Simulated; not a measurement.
# How long does RPA@PBE take for C22H13BN4OS?

C22H13BN4OS (SMILES N#C[B-](C#N)(C#N)C#N.c1ccc([S+]2c3ccccc3Oc3ccccc32)cc1) has 42 atoms, and is taken here as neutral and with spin multiplicity 1. A run at the RPA@PBE/def2-SVP level (475 basis functions) finished in 29 s, on one NVIDIA H100 GPU and 2 threads of an AMD EPYC 7R13 (Zen 3), building on an earlier run. Every run below took under a minute.

Neighbour distances include: C–S 1.78 to 1.81 Å, C–O 1.37 Å, C–N 1.17 Å, C–C 1.40 to 1.41 Å. No bond of normal length joins C4BN4 and C18H13OS, which come within 2.20 Å. Single points, computed with an electronic-structure code. Settings: no search from other starts. Each run used one NVIDIA H100 GPU and 2 threads of an AMD EPYC 7R13 (Zen 3).

| Method | Basis | Energy (hartree) | Correlation energy (hartree) | HOMO–LUMO gap (eV) | Dipole (D) | Wall time | Notes |
| --- | --- | --- | --- | --- | --- | --- | --- |
| BLYP-D4 | def2-TZVP (983 functions) | −1563.59664 | – | 3.33 | – | 20 s | density fitting; started from an earlier run |
| PBE-D4 | def2-TZVP (983 functions) | −1562.30009 | – | 3.33 | 15.12 | 24 s | density fitting; started from an earlier run; also forces |
| r²SCAN-D4 | def2-TZVP (983 functions) | −1563.17585 | – | 3.62 | – | 20 s | density fitting; started from an earlier run |
| HF | STO-3G (162 functions) | −1536.74630 | – | 12.40 | – | 20 s |  |
| PBE0-D4 | def2-TZVP (983 functions) | −1562.36603 | – | 5.13 | 15.21 | 27 s | density fitting; started from an earlier run; also forces |
| r²SCAN0-D4 | def2-TZVP (983 functions) | −1563.00578 | – | 5.31 | – | 21 s | density fitting; started from an earlier run |
| r²SCANh-D4 | def2-TZVP (983 functions) | −1563.10544 | – | 4.30 | – | 22 s | density fitting; started from an earlier run |
| MP2 | def2-SVP (475 functions) | −1558.35808 | −3.85980 | – | – | 27 s | 33 frozen orbitals; started from an earlier run |
| RPA@PBE | def2-SVP (475 functions) | −1560.14278 | −5.86361 | – | – | 29 s | 33 frozen orbitals; started from an earlier run |

No ratio to PBE-D4/def2-TZVP is drawn for the higher levels, because of different settings or a start from an earlier run. A busy host probably lengthened several of these runs.

The RPA@PBE/def2-SVP run was launched with `dft run in.yaml --threads 2 --pin off --events-out ev --progress --plain --max-ram 32768MiB --backend cuda --devices 0, --max-vram 18GiB`.

Times are wall-clock times, each measured once on a host shared with other jobs, which makes it rough. Other jobs may have used the GPU too. The times of the program are those of a development build of December 2026. The results hold for the settings shown, and need not be converged.
